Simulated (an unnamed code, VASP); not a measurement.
# Timings for BeZn15O15: PBE, HSE06 and more

The system is a supercell of composition BeZn15O15. A run at the HSE06 level (31 atoms, 1×1×1 shifted k mesh) took 47 s in the unnamed code, on 8 threads of an Intel Xeon Platinum 8259CL (Cascade Lake). Every run below took under five minutes.

Cell: 31 atoms, edges of 6.560, 6.560 and 10.588 Å, angles of 90°, 90° and 120°, 12.73 Å³ per atom. Single points with forces, run with the unnamed code. Settings: no spin polarisation. Each one ran with 8 threads of an Intel Xeon Platinum 8259CL (Cascade Lake).

| Method | Basis | k mesh | Gap (eV) | Largest force (eV/Å) | Wall time |
| --- | --- | --- | --- | --- | --- |
| LDA | PAW (an earlier set), 420 eV | 1×1×1 shifted | 2.44 | 0.365 | 3.6 s |
| PBE | PAW (an earlier set), 420 eV | 2×2×2 shifted | 1.90 | 0.262 | 8.2 s |
| r²SCAN | PAW (an earlier set), 500 eV | 1×1×1 shifted | 2.87 | 0.172 | 6.6 s |
| HSE06 | PAW (an earlier set), 420 eV | 1×1×1 shifted | 3.67 | 0.359 | 47 s |

At the same numerical settings on the same kind of machine, HSE06 took about 13 times as long as LDA. No ratio to LDA is drawn for r²SCAN, since the runs differ in settings. From LDA to HSE06 the gap goes from 2.44 to 3.67 eV. At one k point in this cell, the results of HSE06 may be off.

Cell: 31 atoms, edges of 6.560, 6.560 and 10.588 Å, angles of 90°, 90° and 120°, 12.73 Å³ per atom. Its atoms' positions may differ from those above. Single points with forces and stress, computed with VASP 6.6.1. Settings: plane waves to 520 eV with PAW (Be, O, Zn); a 1×1×1 k mesh; no spin polarisation.

| Method | Gap (eV) | Pressure (GPa) | Largest force (eV/Å) | Notes |
| --- | --- | --- | --- | --- |
| PBE | 1.80 | −1.2 | 0.056 |  |
| PBE0 | 3.53 | −5.9 | 0.237 | PRECFOCK = Fast |

The gap is 1.73 eV wider with PBE0 than with PBE.

The HSE06 run was launched with `dft run input.yaml --threads 8 --pin off --max-ram 19783MiB --backend cpu --events-out ev --progress --plain --runs-dir out`.

Each time is the wall time of a single run on a shared host, where other jobs can slow it. The times of the unnamed code are those of a development build of December 2026. Gaps lie between the cell's highest filled and lowest empty level on the k mesh. The 1×1×1 mesh is coarse, and a denser one would cost more. The results hold for the settings shown, and need not be converged.
